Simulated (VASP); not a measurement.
# What PBE and r²SCAN cost for SBr

The system is a periodic cell of composition SBr with a charge of −2 per cell. A run at the r²SCAN level (8 atoms, 2×5×4 shifted k mesh) finished in 7.4 min in VASP, with 1 MPI rank on an Intel Xeon (Emerald Rapids). Every run below took under ten minutes.

Cell: 8 atoms, space group P1, edges of 13.665, 4.232 and 4.314 Å, angles of 104.2°, 89.7° and 91°, 30.22 Å³ per atom. Single points with forces and stress, run with VASP 6.6.1. Settings: a 2×5×4 shifted k mesh; no spin polarisation. Hardware for each run: 1 MPI rank on an Intel Xeon (Emerald Rapids).
- PBE (plane waves to 500 eV with PAW (Br, S)): 2.1 min; no gap, largest force 4.121 eV/Å
- r²SCAN (plane waves to 550 eV with PAW (Br, S)): 7.4 min; no gap, largest force 4.052 eV/Å

No cost ratio is given, since the runs differ in settings. The forces show that the atoms are well away from equilibrium. The time of r²SCAN includes a first step with PBE, which took 2.6 min.

Each step of the r²SCAN run was launched with `mpirun -np 1 vasp_std > vasp.out`.

Times are wall-clock times, each measured once on a shared host, where other jobs can slow it. Results belong to these settings; their convergence is not shown here.
